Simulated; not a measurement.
# What HF and r²SCAN cost for CClGaGe

CClGaGe has 4 atoms, and is taken here with a charge of +1 and with spin multiplicity 2. A run at the r²SCAN-D4/def2-SVP level (96 basis functions) finished in 3.9 s, on 2 threads of an Intel Xeon Platinum 8259CL (Cascade Lake). Every run below took under a minute.

Neighbour distances: Ge–Cl 2.39 Å, Ge–C 1.95 Å, Ga–C 2.39 Å, C–Cl 1.78 Å. Single points, computed with an electronic-structure code. Settings: unrestricted. Each run used 2 threads of an Intel Xeon Platinum 8259CL (Cascade Lake).

| Method | Basis | Energy (hartree) | Wall time | Notes |
| --- | --- | --- | --- | --- |
| r²SCAN-D4 | def2-SVP (96 functions) | −4499.05317 | 3.9 s | no search from other starts |
| HF | STO-3G (50 functions) | −4444.40580 | 22 s |  |

No ratio is drawn from the two times, since the runs differ in settings. ⟨S²⟩ of the unrestricted determinant reaches 1.83, against 0.75 for a pure spin state.

The r²SCAN-D4/def2-SVP run was launched with `dft run input.yaml --threads 2 --pin off --max-ram 4350MiB --events-out events.jsonl --progress --plain --runs-dir runs`.

Each time is the wall time of a single run on a host shared with other jobs, which makes it rough. The times of the program are those of a development build of December 2026. Unless noted, its times include a search for a lower state from other starts. Results belong to these settings; their convergence is not shown here.
